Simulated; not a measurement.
# CH3FO3 at 12 levels of theory: results, times and hardware

CH3FO3 has 8 atoms, and is taken here as neutral and with spin multiplicity 1. A run at the CCSD(T)/def2-TZVPP level (197 basis functions) needed 49 s, on 4 threads of an Arm Neoverse V2. Every run below took under a minute.

Neighbour distances: C–O 1.22 to 1.32 Å, F–H 0.96 Å, O–H 0.97 to 0.98 Å. No bond of normal length joins CH2O3 and HF, which come within 1.58 Å. The geometry need not be a minimum. Single points, run with an electronic-structure code. Each one ran with 4 threads of an Arm Neoverse V2.

| Method | Basis | Energy (hartree) | Correlation energy (hartree) | HOMO–LUMO gap (eV) | Wall time | Notes |
| --- | --- | --- | --- | --- | --- | --- |
| BLYP-D4 | def2-TZVPP (197 functions) | −365.59812 | – | – | 1.0 s |  |
| PBE-D4 | def2-TZVPP (197 functions) | −365.27486 | – | – | 0.90 s |  |
| B97M-V | def2-TZVPP (197 functions) | −365.53143 | – | – | 3.5 s |  |
| r²SCAN-D4 | def2-TZVPP (197 functions) | −365.47243 | – | – | 1.9 s |  |
| HF | STO-3G (28 functions) | −358.65658 | – | – | 0.10 s |  |
| B3LYP-D4 | def2-TZVPP (197 functions) | −365.64780 | – | – | 1.3 s |  |
| PBE0-D4 | def2-TZVPP (197 functions) | −365.26737 | – | 9.95 | 1.2 s |  |
| ωB97M-V | def2-TZVPP (197 functions) | −365.53904 | – | – | 3.6 s |  |
| B2PLYP | def2-TZVPP (197 functions) | −365.41327 | – | – | 2.3 s | 5 frozen orbitals |
| MP2 | def2-QZVPP (375 functions) | −365.09425 | −1.22742 | – | 7.5 s | 5 frozen orbitals |
| RPA@PBE | def2-TZVPP (197 functions) | −365.48985 | −1.70393 | – | 2.4 s | 5 frozen orbitals |
| CCSD(T) | def2-TZVPP (197 functions) | −365.02922 | −1.17861 | – | 49 s | 5 frozen orbitals |

At the same numerical settings on the same kind of machine, B2PLYP/def2-TZVPP took about 2.3 times as long as BLYP-D4/def2-TZVPP, RPA@PBE/def2-TZVPP about 2.4 times and CCSD(T)/def2-TZVPP about 49 times. No ratio to BLYP-D4/def2-TZVPP is drawn for MP2/def2-QZVPP, since the runs differ in settings.

The CCSD(T)/def2-TZVPP run was launched with `dft run in.yaml --threads 4 --pin off --events-out ev --progress --plain --max-ram 9574MiB`.

Times are wall-clock times, each measured once on a shared host, where other jobs can slow it. The program was a development build of December 2026, and later builds may differ in speed. Unless noted, its times include a search for a lower state from other starts. The results hold for the settings shown, and need not be converged.
